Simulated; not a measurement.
# The cost of calculations on CBClO

CBClO (SMILES O=[B-]=[C+]Cl) has 4 atoms, and is taken here as neutral and with spin multiplicity 3, which need not be its ground state. A run at the CCSD(T)/def2-TZVPP level (135 basis functions) needed 21 s, on 2 threads of an Arm Neoverse V1.

Neighbour distances: C–Cl 1.62 Å, B–O 1.21 Å, B–C 1.46 Å. Single point, computed with an electronic-structure code. Settings: def2-TZVPP (135 functions); unrestricted. CCSD(T) (8 frozen orbitals) took 21 s on 2 threads of an Arm Neoverse V1. Result: energy −597.60657 hartree, correlation energy −0.66277 hartree.

Another geometry was used too. Neighbour distances: C–Cl 1.63 Å, B–O 1.20 Å, B–C 1.53 Å. Single point, computed with an electronic-structure code. Settings: def2-SVP (60 functions); unrestricted; no search from other starts. r²SCAN-D4 took 1.4 s on 2 threads of an Arm Neoverse V1. Result: energy −597.95609 hartree.

The CCSD(T)/def2-TZVPP run was launched with `dft run input.yaml --threads 2 --pin off --max-ram 4350MiB --events-out events.jsonl --progress --plain --runs-dir runs`.

Each time is the wall time of a single run on a host shared with other jobs, which makes it rough. The program was a development build of December 2026, and later builds may differ in speed. Unless noted, its times include a search for a lower state from other starts. The results hold for the settings shown, and need not be converged.
